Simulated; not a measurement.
# The cost of calculations on CH4BMg

CH4BMg has 7 atoms, and is taken here with a charge of −1 and with spin multiplicity 1. A run at the CCSD(T)/def2-TZVPPD level (177 basis functions) took 30 s, on 2 threads of an Intel Xeon Platinum 8488C (Sapphire Rapids). Every run below took under a minute.

Neighbour distances: Mg–C 2.00 Å, Mg–B 2.27 Å, C–H 1.10 Å, B–H 1.22 Å. Single points, run with an electronic-structure code. Settings: def2-TZVPPD (177 functions). Hardware for each run: 2 threads of an Intel Xeon Platinum 8488C (Sapphire Rapids).
- PBE-D4: 1.5 s; energy −265.13315 hartree
- r²SCAN-D4: 2.4 s; energy −265.28061 hartree
- B3LYP-D4: 1.6 s; energy −265.39544 hartree
- PBE0-D4: 1.4 s; energy −265.15372 hartree, HOMO–LUMO gap 1.67 eV
- ωB97M-V: 4.8 s; energy −265.28622 hartree
- CCSD(T) (3 frozen orbitals): 30 s; energy −264.93368 hartree, correlation energy −0.56939 hartree

With matching settings and hardware, r²SCAN-D4 took about 1.6 times as long as PBE-D4, ωB97M-V about 3.2 times and CCSD(T) about 20 times. The highest filled level lies above zero in at least one run, where the extra charge is then held only by the finite basis.

The CCSD(T) run was launched with `dft run in.yaml --threads 2 --pin off --events-out ev --progress --plain --max-ram 4352MiB`.

Each time is the wall time of a single run on a host shared with other jobs, which makes it rough. The program was a development build of December 2026, and later builds may differ in speed. Unless noted, its times include a search for a lower state from other starts. The results hold for the settings shown, and need not be converged.
